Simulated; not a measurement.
# The cost of calculations on CBGe

CBGe has 3 atoms, and is taken here with a charge of +1 and with spin multiplicity 1. A run at the BCCD(T)/cc-pVDZ level (55 basis functions) needed 1.0 s, on 1 thread of an Arm Neoverse V2. Every run below took under five minutes.

Neighbour distances: Ge–C 1.83 Å, B–Ge 1.89 Å. Single points, computed with an electronic-structure code.

| Method | Basis | Energy (hartree) | Correlation energy (hartree) | Wall time | Hardware | Notes |
| --- | --- | --- | --- | --- | --- | --- |
| PBE | cc-pVTZ (103 functions) | −2138.94190 | – | 24 s | 1 thread, AMD EPYC 7R13 (Zen 3) | unrestricted |
| r²SCAN | cc-pVTZ (103 functions) | −2139.30413 | – | 48 s | 1 thread, AMD EPYC 7R13 (Zen 3) | unrestricted |
| HF | cc-pVTZ (103 functions) | −2137.41071 | – | 19 s | 1 thread, AMD EPYC 7R13 (Zen 3) | unrestricted |
| B3LYP | cc-pVTZ (103 functions) | −2139.38014 | – | 48 s | 1 thread, AMD EPYC 7R13 (Zen 3) | unrestricted |
| PBE0 | cc-pVTZ (103 functions) | −2138.99015 | – | 19 s | 1 thread, AMD EPYC 7R13 (Zen 3) | unrestricted |
| ωB97M-V | cc-pVTZ (103 functions) | −2139.18525 | – | 66 s | 1 thread, AMD EPYC 7R13 (Zen 3) | unrestricted |
| B2PLYP | cc-pVTZ (103 functions) | −2138.85625 | – | 27 s | 1 thread, AMD EPYC 7R13 (Zen 3) | 16 frozen orbitals; unrestricted |
| MP2 | def2-SVP (60 functions) | −2137.27614 | −0.39606 | 4.2 s | 1 thread, Arm Neoverse V2 | no frozen orbitals; density fitting; also forces |
| RPA@PBE | cc-pVTZ (103 functions) | −2137.79393 | −0.49061 | 32 s | 1 thread, AMD EPYC 7R13 (Zen 3) | 16 frozen orbitals; unrestricted |
| MRCISD+Q(8,8) | cc-pVDZ (55 functions) | −2137.53836 | – | 20 s | 1 thread, Arm Neoverse V2 | frozen core |
| BCCD(T) | cc-pVDZ (55 functions) | −2137.47440 | −0.28969 | 1.0 s | 1 thread, Arm Neoverse V2 | 16 frozen orbitals; no search from other starts |

No ratio to PBE/cc-pVTZ is drawn for the higher levels, because of different hardware or settings or searches for a lower state. ⟨S²⟩ of the unrestricted determinant reaches 2.78, against 0.00 for a pure spin state.

The BCCD(T)/cc-pVDZ run was launched with `dft run in.yaml --threads 1 --pin off --events-out ev --progress --plain --max-ram 2393MiB`.

Each time is the wall time of a single run on a shared host, where other jobs can slow it. The program was a development build of December 2026, and later builds may differ in speed. Unless noted, its times include a search for a lower state from other starts. Results belong to these settings; their convergence is not shown here.
